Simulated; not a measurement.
The cost of calculations on Be4Se5

Be4Se5 has 9 atoms, and is taken here as neutral and with spin multiplicity 3, which need not be its ground state. A run at the PBE0-D4/def2-TZVP level (316 basis functions) took 14 s, on one NVIDIA H100 GPU and 2 threads of an AMD EPYC 7R13 (Zen 3). Every run below took under a minute.

Neighbour distances: Se–Se 2.38 Å, Be–Se 2.13 to 2.22 Å, Be–Be 2.34 Å. Single points, computed with an electronic-structure code. Settings: def2-TZVP (316 functions); unrestricted; no search from other starts. Each run used one NVIDIA H100 GPU and 2 threads of an AMD EPYC 7R13 (Zen 3).

Method     Energy (hartree)  Wall time  Notes
PBE-D4     −12065.21451      12 s       started from an earlier run
r²SCAN-D4  −12067.02754      16 s       started from an earlier run
PBE0-D4    −12065.61632      14 s

No ratio to PBE-D4 is drawn for r²SCAN-D4 or PBE0-D4, because of different settings or a start from an earlier run.

The PBE0-D4 run was launched with:
    dft run in.yaml --threads 2 --pin off --events-out ev --progress --plain --max-ram 32768MiB --backend cuda --devices 0, --max-vram 18GiB

Times are wall-clock times, each measured once on a host shared with other jobs, which makes it rough. Other jobs may have used the GPU too. The program was a development build of December 2026, and later builds may differ in speed. The results hold for the settings shown, and need not be converged.
